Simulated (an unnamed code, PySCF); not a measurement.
# C6H7P at 5 levels of theory: results, times and hardware

C6H7P (SMILES Cc1cccpc1) has 14 atoms, and is taken here as neutral and with spin multiplicity 1. A run at the CCSD(T)/def2-SVP level (137 basis functions) finished in 40 s in the unnamed code, on 2 threads of an Intel Xeon at 2.7 GHz.

Neighbour distances: C–P 1.75 Å, C–C 1.40 to 1.51 Å, C–H 1.10 to 1.11 Å. Single points, run with the unnamed code. Hardware for each run: 2 threads of an Intel Xeon at 2.7 GHz.
- PBE0 (def2-SVPD, 200 functions; also forces): 12 s; energy −573.52190 hartree, HOMO–LUMO gap 5.52 eV, dipole 1.95 D
- MP2 (def2-TZVPP, 326 functions; 11 frozen orbitals): 27 s; energy −573.21220 hartree, correlation energy −1.11555 hartree
- CCSD(T) (def2-SVP, 137 functions; 11 frozen orbitals): 40 s; energy −572.73907 hartree, correlation energy −1.01019 hartree

No ratio to PBE0/def2-SVPD is drawn for MP2/def2-TZVPP or CCSD(T)/def2-SVP, since the runs differ in settings.

Another geometry was used too. Neighbour distances: C–P 1.73 Å, C–C 1.38 to 1.50 Å, C–H 1.08 to 1.09 Å. NMR calculations, computed with PySCF 2.14.0 (with in-house routines). Settings: pcSseg-1 (161 functions); density fitting. Hardware for each run: 1 thread of an Arm Neoverse V2.
- B97-D: mean C shielding 58.2 ppm, mean H shielding 26.02 ppm, HOMO–LUMO gap 3.91 eV
- PBE0 (also field gradients): mean C shielding 57.4 ppm, mean H shielding 25.74 ppm, HOMO–LUMO gap 5.61 eV

Neighbour distances: C–P 1.73 Å, C–C 1.38 to 1.50 Å, C–H 1.08 to 1.09 Å. Single point, run with the unnamed code. Settings: def2-SVP (137 functions); no search from other starts. r²SCAN-D4 took 2.8 s on 2 threads of an Intel Xeon at 2.7 GHz. Result: energy −573.75521 hartree.

The CCSD(T)/def2-SVP run was launched with `dft run input.yaml --threads 2 --pin off --max-ram 5220MiB --events-out events.jsonl --progress --plain --runs-dir runs`.

Each time is the wall time of a single run on a host shared with other jobs, which makes it rough. The times of the unnamed code are those of a development build of December 2026. Unless noted, its times include a search for a lower state from other starts. The results hold for the settings shown, and need not be converged.
